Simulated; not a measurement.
# How long does CCSD(T) take for CH4AlSi?

CH4AlSi has 7 atoms, and is taken here with a charge of +1 and with spin multiplicity 1. A run at the CCSD(T)/def2-TZVPP level (171 basis functions) took 9.0 s, on 2 threads of an Intel Xeon at 2.3 GHz. Every run below took under ten seconds.

Neighbour distances include: Si–C 1.72 Å, Al–C 1.83 Å, Si–H 1.47 to 1.48 Å, Al–H 1.56 Å. Single points, run with an electronic-structure code. Settings: def2-TZVPP (171 functions). Hardware for each run: 2 threads of an Intel Xeon at 2.3 GHz.

| Method | Energy (hartree) | Correlation energy (hartree) | HOMO–LUMO gap (eV) | Wall time | Notes |
| --- | --- | --- | --- | --- | --- |
| PBE-D4 | −571.79318 | – | – | 1.2 s |  |
| r²SCAN-D4 | −572.05266 | – | – | 1.9 s |  |
| B3LYP-D4 | −572.19062 | – | – | 1.6 s |  |
| PBE0-D4 | −571.84766 | – | 5.30 | 1.6 s |  |
| ωB97M-V | −572.07313 | – | – | 3.8 s |  |
| CCSD(T) | −571.15924 | −0.38165 | – | 9.0 s | 11 frozen orbitals |

At the same numerical settings on the same kind of machine, r²SCAN-D4 took about 1.6 times as long as PBE-D4, ωB97M-V about 3.3 times and CCSD(T) about 7.8 times.

The CCSD(T) run was launched with `dft run in.yaml --threads 2 --pin off --events-out ev --progress --plain --max-ram 4352MiB`.

Each time is the wall time of a single run on a host shared with other jobs, which makes it rough. The program was a development build of December 2026, and later builds may differ in speed. Unless noted, its times include a search for a lower state from other starts. The results hold for the settings shown, and need not be converged.
